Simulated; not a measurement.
# Timings for AlBSiH4O: r²SCAN, CCSD(T) and more

AlBSiH4O has 8 atoms, and is taken here as neutral and with spin multiplicity 1. A run at the CCSD(T)/def2-TZVP level (160 basis functions) finished in 21 s, on 2 threads of an Arm Neoverse V1.

Neighbour distances include: Al–Si 2.41 Å, Al–O 1.79 Å, B–Si 2.09 Å, Al–B 2.48 Å. Single points, run with an electronic-structure code. Each run used 2 threads of an Arm Neoverse V1.
- PBE0 (def2-TZVPD, 199 functions; also forces): 6.0 s; energy −634.14746 hartree, HOMO–LUMO gap 4.88 eV, dipole 1.43 D
- CCSD(T) (def2-TZVP, 160 functions; 12 frozen orbitals): 21 s; energy −633.40636 hartree, correlation energy −0.57568 hartree

No ratio is drawn from the two times, since the runs differ in settings.

Another geometry was used too. Neighbour distances include: Al–Si 2.44 Å, Al–O 1.76 Å, B–Si 2.02 Å, Al–B 2.48 Å. Single point, run with an electronic-structure code. Settings: def2-SVP (84 functions); no search from other starts. r²SCAN-D4 took 1.3 s on 2 threads of an Arm Neoverse V1. Result: energy −634.08699 hartree.

The CCSD(T)/def2-TZVP run was launched with `dft run input.yaml --threads 2 --pin off --max-ram 4350MiB --events-out events.jsonl --progress --plain --runs-dir runs`.

Times are wall-clock times, each measured once on a host shared with other jobs, which makes it rough. The times of the program are those of a development build of December 2026. Unless noted, its times include a search for a lower state from other starts. The results hold for the settings shown, and need not be converged.
